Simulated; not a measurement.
# Timings for C5H5ClF2: r²SCAN, CCSD(T) and more

C5H5ClF2 (SMILES C=C(F)CC=C(F)Cl) has 13 atoms, and is taken here as neutral and with spin multiplicity 1. A run at the CCSD(T)/def2-SVP level (141 basis functions) needed 33 s, on 4 threads of an Arm Neoverse V2. Every run below took under a minute.

Neighbour distances: C–Cl 1.73 Å, C–F 1.33 to 1.35 Å, C–C 1.34 to 1.51 Å, C–H 1.10 to 1.11 Å. Single points, computed with an electronic-structure code. Each one ran with 4 threads of an Arm Neoverse V2.

| Method | Basis | Energy (hartree) | Correlation energy (hartree) | Wall time | Notes |
| --- | --- | --- | --- | --- | --- |
| MP2 | def2-TZVPP (329 functions) | −852.22523 | −1.48710 | 9.9 s | 12 frozen orbitals |
| CCSD(T) | def2-SVP (141 functions) | −851.37289 | −1.25905 | 33 s | 12 frozen orbitals |

No cost ratio is given, since the runs differ in settings.

Another geometry was used too. Neighbour distances: C–Cl 1.72 Å, C–F 1.34 to 1.35 Å, C–C 1.32 to 1.50 Å, C–H 1.07 to 1.09 Å. Single point, run with an electronic-structure code. Settings: def2-SVP (141 functions); no search from other starts. r²SCAN-D4 took 2.1 s on 4 threads of an Arm Neoverse V2. Result: energy −852.70357 hartree.

The CCSD(T)/def2-SVP run was launched with `dft run input.yaml --threads 4 --pin off --max-ram 7830MiB --events-out events.jsonl --progress --plain --runs-dir runs`.

Times are wall-clock times, each measured once on a host shared with other jobs, which makes it rough. The times of the program are those of a development build of December 2026. Unless noted, its times include a search for a lower state from other starts. Results belong to these settings; their convergence is not shown here.
